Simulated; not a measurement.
# Timings for C3H6OSe: PBE, CCSD(T) and more

C3H6OSe (SMILES OC1CC[Se]1) has 11 atoms, and is taken here as neutral and with spin multiplicity 1. A run at the CCSD(T)/def2-TZVPP level (256 basis functions) needed 5.4 min, on 4 threads of an Arm Neoverse V2. Every run below took under ten minutes.

Neighbour distances include: C–Se 1.97 to 2.00 Å, C–O 1.39 Å, C–C 1.53 Å, O–H 0.96 Å. Single points, computed with an electronic-structure code. Hardware for each run: 4 threads of an Arm Neoverse V2.

| Method | Basis | Energy (hartree) | Correlation energy (hartree) | HOMO–LUMO gap (eV) | Dipole (D) | Wall time | Notes |
| --- | --- | --- | --- | --- | --- | --- | --- |
| PBE-D4 | def2-TZVPP (256 functions) | −2594.17146 | – | 3.64 | 1.09 | 3.0 s | also forces |
| r²SCAN-D4 | def2-TZVPP (256 functions) | −2594.64065 | – | 4.08 | 1.19 | 6.5 s | also forces |
| PBE0-D4 | def2-TZVPP (256 functions) | −2594.26192 | – | 5.70 | – | 3.9 s |  |
| ωB97M-V | def2-TZVPP (256 functions) | −2594.54266 | – | 9.78 | 1.06 | 15 s | also forces |
| ωB97X-V | def2-TZVPP (256 functions) | −2594.48063 | – | 10.11 | – | 10 s |  |
| B2PLYP | def2-TZVPP (256 functions) | −2594.22041 | – | – | – | 8.0 s | 13 frozen orbitals |
| MP2 | def2-QZVPP (497 functions) | −2593.27854 | −1.37696 | – | – | 35 s | 13 frozen orbitals |
| CCSD(T) | def2-TZVPP (256 functions) | −2592.93989 | −1.09426 | – | – | 5.4 min | 13 frozen orbitals |

At the same numerical settings on the same kind of machine, r²SCAN-D4/def2-TZVPP took about 2.2 times as long as PBE-D4/def2-TZVPP, and ωB97M-V/def2-TZVPP about 5.0 times. No ratio to PBE-D4/def2-TZVPP is drawn for the other higher levels, since the runs differ in settings.

The CCSD(T)/def2-TZVPP run was launched with `dft run in.yaml --threads 4 --pin off --events-out ev --progress --plain --max-ram 10444MiB`.

Times are wall-clock times, each measured once on a shared host, where other jobs can slow it. The program was a development build of December 2026, and later builds may differ in speed. Unless noted, its times include a search for a lower state from other starts. Results belong to these settings; their convergence is not shown here.
